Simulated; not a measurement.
What PBE and PBE0 cost for Ge2F3

Ge2F3 has 5 atoms, and is taken here with a charge of −1 and with spin multiplicity 3, which need not be its ground state. A run at the PBE0-D4/def2-TZVPD level (228 basis functions) finished in 45 s, on 4 threads of an Arm Neoverse V1.

Neighbour distances: Ge–Ge 2.71 Å, Ge–F 1.76 to 1.99 Å. Single points, computed with an electronic-structure code. Settings: def2-TZVPD (228 functions); unrestricted; no search from other starts. Each one ran with 4 threads of an Arm Neoverse V1.

Method     Energy (hartree)  Wall time  Notes
PBE-D4     −4452.90133       14 s       started from an earlier run
r²SCAN-D4  −4453.65407       31 s       started from an earlier run
PBE0-D4    −4452.98365       45 s

No ratio to PBE-D4 is drawn for r²SCAN-D4 or PBE0-D4, because of different settings or a start from an earlier run. The highest filled level lies above zero in at least one run, where the extra charge is then held only by the finite basis.

The PBE0-D4 run was launched with:
    dft run in.yaml --threads 4 --pin off --events-out ev --progress --plain --max-ram 4787MiB

Each time is the wall time of a single run on a host shared with other jobs, which makes it rough. The program was a development build of December 2026, and later builds may differ in speed. Results belong to these settings; their convergence is not shown here.
